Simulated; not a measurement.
# How long does CCSD(T) take for CH6OS2Si?

CH6OS2Si (SMILES OC(S)S[SiH3]) has 11 atoms, and is taken here as neutral and with spin multiplicity 1. A run at the CCSD(T)/def2-TZVPP level (272 basis functions) finished in 2.8 min, on 4 threads of an Arm Neoverse V2. Every run below took under five minutes.

Neighbour distances include: Si–S 2.14 Å, C–S 1.83 Å, C–O 1.38 Å, S–H 1.34 Å. Single points, run with an electronic-structure code. Hardware for each run: 4 threads of an Arm Neoverse V2.

| Method | Basis | Energy (hartree) | Correlation energy (hartree) | HOMO–LUMO gap (eV) | Dipole (D) | Wall time | Notes |
| --- | --- | --- | --- | --- | --- | --- | --- |
| PBE-D4 | def2-TZVPP (272 functions) | −1202.29007 | – | 4.53 | 0.70 | 2.6 s | also forces |
| r²SCAN-D4 | def2-TZVPP (272 functions) | −1202.76730 | – | 5.01 | 0.77 | 4.9 s | also forces |
| B3LYP-D4 | def2-TZVPP (272 functions) | −1202.98173 | – | 6.27 | 0.79 | 5.5 s | also forces |
| PBE0-D4 | def2-TZVPP (272 functions) | −1202.38721 | – | 6.73 | – | 3.5 s |  |
| ωB97X-V | def2-TZVPP (272 functions) | −1202.70428 | – | 11.27 | – | 8.5 s |  |
| B2PLYP | def2-TZVPP (272 functions) | −1202.44223 | – | – | – | 6.0 s | 17 frozen orbitals |
| MP2 | def2-QZVPP (504 functions) | −1201.30843 | −0.96611 | – | – | 22 s | 17 frozen orbitals |
| CCSD(T) | def2-TZVPP (272 functions) | −1201.29865 | −0.99327 | – | – | 2.8 min | 17 frozen orbitals |

With matching settings and hardware, r²SCAN-D4/def2-TZVPP took about 1.9 times as long as PBE-D4/def2-TZVPP, and B3LYP-D4/def2-TZVPP about 2.2 times. No ratio to PBE-D4/def2-TZVPP is drawn for the other higher levels, since the runs differ in settings.

The CCSD(T)/def2-TZVPP run was launched with `dft run in.yaml --threads 4 --pin off --events-out ev --progress --plain --max-ram 10444MiB`.

Times are wall-clock times, each measured once on a host shared with other jobs, which makes it rough. The program was a development build of December 2026, and later builds may differ in speed. Unless noted, its times include a search for a lower state from other starts. The results hold for the settings shown, and need not be converged.
